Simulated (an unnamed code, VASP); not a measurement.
Timings for SrO: PBE, RPA@PBE and more

The system is a crystal of composition SrO. A run at the RPA@PBE level (2 atoms, 4×4×4 k mesh) took 2.0 min in the unnamed code, on one NVIDIA H100 GPU and 2 threads of an AMD EPYC 7R13 (Zen 3).

Cell: 2 atoms, space group F-43m, edges of 3.949 Å, angles of 60°, 21.77 Å³ per atom. Single points, run with the unnamed code. Settings: no spin polarisation.

Method   Basis                                k mesh  Gap (eV)  Pressure (GPa)  Correlation energy (eV/atom)  Wall time  Hardware                                            Notes
PBE      PAW, 420 eV                          8×8×8   2.52      1.0             –                             1.4 s      2 threads, Arm Neoverse V1                          also forces, stress and bands on a path
r²SCAN   PAW, 500 eV                          6×6×6   2.89      0.0             –                             0.99 s     4 threads, Arm Neoverse V1                          also forces and stress
HSE06    PAW, 420 eV                          4×4×4   3.85      −0.4            –                             14 s       4 threads, Arm Neoverse N1                          also forces, stress, bands on a path and fields on a grid
PBE0     PAW, 420 eV                          6×6×6   4.57      −0.3            –                             37 s       2 threads, Arm Neoverse V1                          also forces, stress, bands on a path and fields on a grid
RPA@PBE  norm-conserving potentials, 1240 eV  4×4×4   –         –               −13.310                       2.0 min    1 × NVIDIA H100 + 2 threads, AMD EPYC 7R13 (Zen 3)  response to 340 eV, extrapolated; also fields on a grid

No ratio to PBE is drawn for the higher levels, since the runs differ in hardware or settings.

Starting cell: 2 atoms, space group F-43m, edges of 3.969 Å, angles of 60°, 22.10 Å³ per atom. Relaxations of cell and atoms, run with VASP 6.6.1. Settings: plane waves to 600 eV with PAW (O, Sr_sv); an 8×8×8 k mesh; no spin polarisation.

Method  Relaxed volume (Å³/atom)  Gap (eV)
LDA     20.68                     2.43
r²SCAN  21.89                     2.89

The cell relaxes to 21.89 Å³ per atom with r²SCAN, against 20.68 with LDA. r²SCAN includes a first step with PBE.

Starting cell: 2 atoms, space group F-43m, edges of 3.949 Å, angles of 60°, 21.77 Å³ per atom. Relaxation of cell and atoms, computed with the unnamed code. Settings: plane waves to 420 eV with PAW; a 6×6×6 k mesh; no spin polarisation. HSE06 took 48 s on 2 threads of an Arm Neoverse V1. Result: relaxed volume 21.66 Å³/atom, gap 3.87 eV.

The HSE06 (relaxation) run was launched with:
    dft run input.yaml --threads 2 --pin off --max-ram 2211MiB --backend cpu --events-out ev --progress --plain --runs-dir out

Times are wall-clock times, each measured once on a host shared with other jobs, which makes it rough. Other jobs may have used the GPU too. The unnamed code was a development build of December 2026, and later builds may differ in speed. Gaps are read on the k mesh, which can miss the band edges. Results belong to these settings; their convergence is not shown here.
